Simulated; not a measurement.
# C3H6FIn at 2 levels of theory: results, times and hardware

C3H6FIn (SMILES CC[CH-][In+][F]) has 11 atoms, and is taken here as neutral and with spin multiplicity 3, which need not be its ground state. A run at the r²SCAN-D4/def2-SVP level (112 basis functions) needed 11 s, on 2 threads of an AMD EPYC (Zen 3). Every run below took under a minute.

Neighbour distances: In–F 2.06 Å, In–C 2.39 Å, C–C 1.46 to 1.54 Å, C–H 1.08 to 1.10 Å. Single points, run with an electronic-structure code. Settings: unrestricted. Each one ran with 2 threads of an AMD EPYC (Zen 3).

| Method | Basis | Energy (hartree) | Wall time | Notes |
| --- | --- | --- | --- | --- |
| r²SCAN-D4 | def2-SVP (112 functions) | −407.63509 | 11 s | no search from other starts; core potential |
| HF | STO-3G (53 functions) | −5896.52377 | 9.9 s |  |

No ratio is drawn from the two times, since the runs differ in settings.

The r²SCAN-D4/def2-SVP run was launched with `dft run input.yaml --threads 2 --pin off --max-ram 4350MiB --events-out events.jsonl --progress --plain --runs-dir runs`.

Each time is the wall time of a single run on a host shared with other jobs, which makes it rough. The program was a development build of December 2026, and later builds may differ in speed. Unless noted, its times include a search for a lower state from other starts. The results hold for the settings shown, and need not be converged.
